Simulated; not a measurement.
# The cost of calculations on In2Sn4Sb2

The system is an interface cell of composition In2Sn4Sb2. A run at the HSE06 level (8 atoms, 4×3×2 k mesh) needed 40 s, on one NVIDIA H100 GPU and 2 threads of an AMD EPYC 7R13 (Zen 3).

Cell: 8 atoms, edges of 4.610, 6.520 and 9.273 Å, angles of 90°. Single point with forces, populations and analysis of states, run with an electronic-structure code. Settings: plane waves to 420 eV with PAW; a 4×3×2 k mesh; no spin polarisation. HSE06 took 40 s on one NVIDIA H100 GPU and 2 threads of an AMD EPYC 7R13 (Zen 3). Result: gap 0.05 eV, largest force 0.071 eV/Å.

A busy host probably lengthened the run of HSE06.

Another structure of this composition, at the start: 8 atoms, edges of 4.610, 6.520 and 9.245 Å, angles of 90°. Relaxation of the atoms and part of the cell, computed with an electronic-structure code. Further output: populations. Settings: plane waves to 420 eV with PAW; a 6×4×3 k mesh; no spin polarisation. PBEsol took 35 s on one NVIDIA H100 GPU and 2 threads of an AMD EPYC 7R13 (Zen 3). Result: gap 0.02 eV.

A busy host probably lengthened the run of PBEsol.

The HSE06 run was launched with `dft run in.yaml --threads 2 --pin off --max-ram 20900MiB --runs-dir r --events-out ev --progress --plain --backend cuda --devices 0, --max-vram 18GiB`.

Times are wall-clock times, each measured once on a host shared with other jobs, which makes it rough. Other jobs may have used the GPU too. The times of the program are those of a development build of December 2026. Gaps lie between the cell's highest filled and lowest empty level on the k mesh. The results hold for the settings shown, and need not be converged.
